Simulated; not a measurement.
# Timings for C6H7FO: HF and r²SCAN

C6H7FO (SMILES CC=CC(F)=CC=O) has 15 atoms, and is taken here as neutral and with spin multiplicity 1. A run at the r²SCAN-D4/def2-SVP level (147 basis functions) needed 1.4 s, on 4 threads of an Intel Xeon Platinum 8375C (Ice Lake). Every run below took under ten seconds.

Neighbour distances: C–F 1.35 Å, C–O 1.21 Å, C–C 1.34 to 1.49 Å, C–H 1.08 to 1.11 Å. Single points, run with an electronic-structure code. Each one ran with 4 threads of an Intel Xeon Platinum 8375C (Ice Lake).

| Method | Basis | Energy (hartree) | Wall time | Notes |
| --- | --- | --- | --- | --- |
| r²SCAN-D4 | def2-SVP (147 functions) | −407.34841 | 1.4 s | no search from other starts |
| HF | STO-3G (47 functions) | −400.28483 | 0.18 s |  |

No ratio is drawn from the two times, since the runs differ in settings.

The r²SCAN-D4/def2-SVP run was launched with `dft run input.yaml --threads 4 --pin off --max-ram 7830MiB --events-out events.jsonl --progress --plain --runs-dir runs`.

Times are wall-clock times, each measured once on a host shared with other jobs, which makes it rough. The program was a development build of December 2026, and later builds may differ in speed. Unless noted, its times include a search for a lower state from other starts. The results hold for the settings shown, and need not be converged.
